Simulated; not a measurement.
# C2H8GeS2 at 2 levels of theory: results, times and hardware

C2H8GeS2 (SMILES C[S][GeH2][S]C) has 13 atoms, and is taken here as neutral and with spin multiplicity 3, which need not be its ground state. A run at the BHLYP-D3(BJ)-ATM/x2c-TZVPPall level (306 basis functions) finished in 36 s, on 4 threads of an Arm Neoverse V1. Every run below took under ten minutes.

Neighbour distances: Ge–S 2.21 Å, C–S 1.81 Å, Ge–H 1.54 Å, C–H 1.09 Å. Single points, run with an electronic-structure code. Settings: unrestricted. Each one ran with 4 threads of an Arm Neoverse V1.

| Method | Basis | Energy (hartree) | Dipole (D) | Wall time | Notes |
| --- | --- | --- | --- | --- | --- |
| B97M-V | aug-pcseg-2 (435 functions) | −2953.78069 | – | 6.3 min |  |
| BHLYP-D3(BJ)-ATM | x2c-TZVPPall (306 functions) | −2978.26033 | 3.18 | 36 s | also forces |

No ratio is drawn from the two times, since the runs differ in settings.

The BHLYP-D3(BJ)-ATM/x2c-TZVPPall run was launched with `dft run in.yaml --threads 4 --pin off --events-out ev --progress --plain --max-ram 11315MiB`.

Times are wall-clock times, each measured once on a shared host, where other jobs can slow it. The program was a development build of December 2026, and later builds may differ in speed. Unless noted, its times include a search for a lower state from other starts. The results hold for the settings shown, and need not be converged.
